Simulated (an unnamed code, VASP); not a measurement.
# What PBE and PBE0 cost for AgI

The system is a crystal of composition AgI. A run at the PBE0 level (4 atoms, 3×3×2 k mesh) finished in 11 min in VASP, with 1 MPI rank on an Intel Xeon Platinum 8375C (Ice Lake).

Cell: 4 atoms, space group Cmcm, edges of 4.310, 6.463 and 4.942 Å, angles of 90°, 90° and 70.5°, 32.45 Å³ per atom. Single point with forces and stress, computed with VASP 6.6.1. Settings: plane waves to 400 eV with PAW (Ag, I); a 3×3×2 k mesh; no spin polarisation. PBE0 took 11 min with 1 MPI rank on an Intel Xeon Platinum 8375C (Ice Lake). Result: gap 2.19 eV, pressure −3.4 GPa, largest force 0.183 eV/Å.

The time of PBE0 includes a first step with PBE, which took 16 s.

The cell is the same as above. Single point with forces and stress, run with the unnamed code. Settings: plane waves to 420 eV with PAW; a 5×5×4 k mesh; no spin polarisation. PBE result: gap 0.43 eV, pressure −3.3 GPa, largest force 0.141 eV/Å.

Each step of the PBE0 run was launched with `mpirun -np 1 vasp_std > vasp.out`.

Times are wall-clock times, each measured once on a host shared with other jobs, which makes it rough. Gaps are read on the k mesh, which can miss the band edges. The results hold for the settings shown, and need not be converged.
